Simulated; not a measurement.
# C3H8Al at 2 levels of theory: results, times and hardware

C3H8Al (SMILES C[CH][CH2][AlH2]) has 12 atoms, and is taken here as neutral and with spin multiplicity 2. A run at the r²SCAN-D4/def2-SVP level (100 basis functions) needed 8.7 s, on 2 threads of an AMD EPYC (Zen 3).

Neighbour distances: Al–C 2.07 Å, C–C 1.44 to 1.48 Å, Al–H 1.55 to 1.56 Å, C–H 1.08 to 1.12 Å. Single points, run with an electronic-structure code. Settings: unrestricted. Hardware for each run: 2 threads of an AMD EPYC (Zen 3).
- r²SCAN-D4 (def2-SVP, 100 functions; no search from other starts): 8.7 s; energy −361.21105 hartree
- HF (STO-3G, 32 functions): 1.2 s; energy −355.81134 hartree

No ratio is drawn from the two times, since the runs differ in settings.

The r²SCAN-D4/def2-SVP run was launched with `dft run input.yaml --threads 2 --pin off --max-ram 4350MiB --events-out events.jsonl --progress --plain --runs-dir runs`.

Times are wall-clock times, each measured once on a host shared with other jobs, which makes it rough. The times of the program are those of a development build of December 2026. Unless noted, its times include a search for a lower state from other starts. The results hold for the settings shown, and need not be converged.
